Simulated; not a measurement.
What PBE and CCSD(T) cost for GaSiN2H5SO

GaSiN2H5SO has 11 atoms, and is taken here with a charge of +1 and with spin multiplicity 2. A run at the CCSD(T)/def2-TZVPP level (295 basis functions) took 87 s, on one NVIDIA H100 GPU and 2 threads of an AMD EPYC 7R13 (Zen 3). Every run below took under five minutes.

Neighbour distances include: Ga–S 2.22 Å, Ga–Si 2.68 Å, Ga–N 1.84 Å, Si–S 2.16 Å. Single points, run with an electronic-structure code. Settings: unrestricted. Hardware for each run: one NVIDIA H100 GPU and 2 threads of an AMD EPYC 7R13 (Zen 3).

Method     Basis                       Energy (hartree)  Correlation energy (hartree)  Wall time  Notes
PBE-D4     def2-TZVPP (295 functions)  −2799.47051       –                             12 s
r²SCAN-D4  def2-TZVPP (295 functions)  −2800.12709       –                             15 s
B3LYP-D4   def2-TZVPP (295 functions)  −2800.37462       –                             21 s
PBE0-D4    def2-TZVPP (295 functions)  −2799.56299       –                             12 s
ωB97M-V    def2-TZVPP (295 functions)  −2800.06291       –                             35 s
B2PLYP     def2-TZVPP (295 functions)  −2799.52694       –                             36 s       22 frozen orbitals
MP2        def2-QZVPP (550 functions)  −2797.91334       −1.43692                      32 s       22 frozen orbitals
CCSD(T)    def2-TZVPP (295 functions)  −2797.62353       −1.21667                      87 s       22 frozen orbitals

No ratio to PBE-D4/def2-TZVPP is drawn for the higher levels, because of different settings or searches for a lower state. The T1 diagnostic reaches 0.057, so coupled cluster is less dependable here than usual.

The CCSD(T)/def2-TZVPP run was launched with:
    dft run in.yaml --threads 2 --pin off --events-out ev --progress --plain --max-ram 32768MiB --backend cuda --devices 0, --max-vram 18GiB

Times are wall-clock times, each measured once on a host shared with other jobs, which makes it rough. Other jobs may have used the GPU too. The program was a development build of December 2026, and later builds may differ in speed. Unless noted, its times include a search for a lower state from other starts. The results hold for the settings shown, and need not be converged.
